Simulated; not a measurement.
# The cost of calculations on KCl2

KCl2 (SMILES ClCl.[K+]) has 3 atoms, and is taken here with a charge of +1 and with spin multiplicity 1. A run at the CCSD(T)/def2-TZVPPD level (138 basis functions) needed 4.7 s, on 2 threads of an Arm Neoverse V2. Every run below took under ten seconds.

Neighbour distances: Cl–Cl 1.99 Å. No bond of normal length joins K and Cl2, which come within 4.89 Å. Single points, run with an electronic-structure code. Settings: def2-TZVPPD (138 functions). Hardware for each run: 2 threads of an Arm Neoverse V2.
- PBE-D4: 1.1 s; energy −1519.55736 hartree
- r²SCAN-D4: 2.8 s; energy −1520.04843 hartree
- B3LYP-D4: 2.0 s; energy −1520.19192 hartree
- PBE0-D4: 1.7 s; energy −1519.67539 hartree, HOMO–LUMO gap 5.59 eV
- ωB97M-V: 6.5 s; energy −1520.07630 hartree
- CCSD(T) (15 frozen orbitals): 4.7 s; energy −1518.59166 hartree, correlation energy −0.59818 hartree

At the same numerical settings on the same kind of machine, r²SCAN-D4 took about 2.4 times as long as PBE-D4, ωB97M-V about 5.7 times and CCSD(T) about 4.1 times.

The CCSD(T) run was launched with `dft run in.yaml --threads 2 --pin off --events-out ev --progress --plain --max-ram 5222MiB`.

Times are wall-clock times, each measured once on a shared host, where other jobs can slow it. The program was a development build of December 2026, and later builds may differ in speed. Unless noted, its times include a search for a lower state from other starts. The results hold for the settings shown, and need not be converged.
